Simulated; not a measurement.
The cost of calculations on CH7BFGaSi

CH7BFGaSi (SMILES B[CH]([GaH2])[SiH2]F) has 12 atoms, and is taken here as neutral and with spin multiplicity 1. A run at the CCSD(T)/def2-TZVPP level (281 basis functions) finished in 6.2 min, on 4 threads of an Arm Neoverse V1. Every run below took under ten minutes.

Neighbour distances include: Ga–C 2.00 Å, Si–F 1.60 Å, Si–C 1.85 Å, B–C 1.53 Å. Single points, computed with an electronic-structure code. Hardware for each run: 4 threads of an Arm Neoverse V1.

Method     Basis                       Energy (hartree)  Correlation energy (hartree)  HOMO–LUMO gap (eV)  Dipole (D)  Wall time  Notes
PBE-D4     def2-TZVPP (281 functions)  −2380.83259       –                             4.13                2.07        4.7 s      also forces
r²SCAN-D4  def2-TZVPP (281 functions)  −2381.35585       –                             4.66                2.05        8.0 s      also forces
B3LYP-D4   def2-TZVPP (281 functions)  −2381.57662       –                             5.74                2.09        7.5 s      also forces
PBE0-D4    def2-TZVPP (281 functions)  −2380.92126       –                             6.19                –           5.0 s
ωB97X-V    def2-TZVPP (281 functions)  −2381.20582       –                             10.48               –           13 s
B2PLYP     def2-TZVPP (281 functions)  −2380.86970       –                             –                   –           9.0 s      17 frozen orbitals
MP2        def2-QZVPP (540 functions)  −2379.61683       −1.18134                      –                   –           36 s       17 frozen orbitals
CCSD(T)    def2-TZVPP (281 functions)  −2379.33469       −0.95694                      –                   –           6.2 min    17 frozen orbitals

On like hardware and at like settings, r²SCAN-D4/def2-TZVPP took about 1.7 times as long as PBE-D4/def2-TZVPP, and B3LYP-D4/def2-TZVPP about 1.6 times. No ratio to PBE-D4/def2-TZVPP is drawn for the other higher levels, since the runs differ in settings.

The CCSD(T)/def2-TZVPP run was launched with:
    dft run in.yaml --threads 4 --pin off --events-out ev --progress --plain --max-ram 10444MiB

Times are wall-clock times, each measured once on a host shared with other jobs, which makes it rough. The program was a development build of December 2026, and later builds may differ in speed. Unless noted, its times include a search for a lower state from other starts. Results belong to these settings; their convergence is not shown here.
